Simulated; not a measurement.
# AlSnGeH2O at 2 levels of theory: results, times and hardware

AlSnGeH2O has 6 atoms, and is taken here with a charge of +1 and with spin multiplicity 1. A run at the r²SCAN-D4/def2-SVP level (100 basis functions) took 3.9 s, on 1 thread of an Intel Xeon Platinum 8375C (Ice Lake). Every run below took under ten seconds.

Neighbour distances include: Al–Sn 2.97 Å, Al–Ge 2.89 Å, Ge–O 1.74 Å, Al–O 1.79 Å. No bond of normal length joins AlSnGeHO and H, which come within 1.98 Å. Single points, run with an electronic-structure code. Each run used 1 thread of an Intel Xeon Platinum 8375C (Ice Lake).
- r²SCAN-D4 (def2-SVP, 100 functions; no search from other starts; core potential): 3.9 s; energy −2609.47578 hartree, HOMO–LUMO gap 0.07 eV
- HF (STO-3G, 61 functions): 2.1 s; energy −8328.76208 hartree

No cost ratio is given, since the runs differ in settings.

The r²SCAN-D4/def2-SVP run was launched with `dft run input.yaml --threads 1 --pin off --max-ram 2610MiB --events-out events.jsonl --progress --plain --runs-dir runs`.

Times are wall-clock times, each measured once on a shared host, where other jobs can slow it. The times of the program are those of a development build of December 2026. Unless noted, its times include a search for a lower state from other starts. Results belong to these settings; their convergence is not shown here.
